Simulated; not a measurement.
Timings for GaSiH4OF3: LDA, CCSD(T) and more

GaSiH4OF3 (SMILES [F][Ga-]([F])([F])[OH+][SiH3]) has 10 atoms, and is taken here as neutral and with spin multiplicity 1. A run at the CCSD(T)/def2-TZVPP level (270 basis functions) took 7.9 min, on 4 threads of an Arm Neoverse V2.

Neighbour distances include: Ga–F 1.74 to 1.76 Å, Ga–O 2.01 Å, Si–O 1.71 Å, Si–H 1.47 to 1.48 Å. Single points, run with an electronic-structure code. Each one ran with 4 threads of an Arm Neoverse V2.

Method     Basis                       Energy (hartree)  Correlation energy (hartree)  HOMO–LUMO gap (eV)  Dipole (D)  Wall time  Notes
LDA        def2-TZVPP (270 functions)  −2585.22395       –                             6.20                –           1.4 s
revPBE-D4  def2-TZVPP (270 functions)  −2591.55356       –                             6.27                –           2.5 s
B97M-V     def2-TZVPP (270 functions)  −2591.30009       –                             7.00                –           11 s
r²SCAN-D4  def2-TZVPP (270 functions)  −2591.68794       –                             7.14                5.23        6.0 s      also forces
BHLYP-D4   def2-TZVPP (270 functions)  −2591.72469       –                             11.22               –           4.5 s
HSE06-D4   def2-TZVPP (270 functions)  −2591.11454       –                             8.15                –           4.7 s
PBE0-D4    def2-TZVPP (270 functions)  −2591.13750       –                             8.93                –           4.3 s
PBE-QIDH   def2-TZVPP (270 functions)  −2590.67921       –                             –                   –           7.5 s      18 frozen orbitals
MP2        def2-QZVPP (507 functions)  −2589.84694       −1.69801                      –                   –           27 s       18 frozen orbitals
RPA@PBE    def2-TZVPP (270 functions)  −2590.04426       −2.06958                      –                   –           7.0 s      18 frozen orbitals
CCSD(T)    def2-TZVPP (270 functions)  −2589.48526       −1.40485                      –                   –           7.9 min    18 frozen orbitals

With matching settings and hardware, PBE-QIDH/def2-TZVPP took about 5.2 times as long as LDA/def2-TZVPP, RPA@PBE/def2-TZVPP about 4.8 times and CCSD(T)/def2-TZVPP about 330 times. No ratio to LDA/def2-TZVPP is drawn for r²SCAN-D4/def2-TZVPP or MP2/def2-QZVPP, since the runs differ in settings.

The CCSD(T)/def2-TZVPP run was launched with:
    dft run in.yaml --threads 4 --pin off --events-out ev --progress --plain --max-ram 11315MiB

Times are wall-clock times, each measured once on a host shared with other jobs, which makes it rough. The program was a development build of December 2026, and later builds may differ in speed. Unless noted, its times include a search for a lower state from other starts. The results hold for the settings shown, and need not be converged.
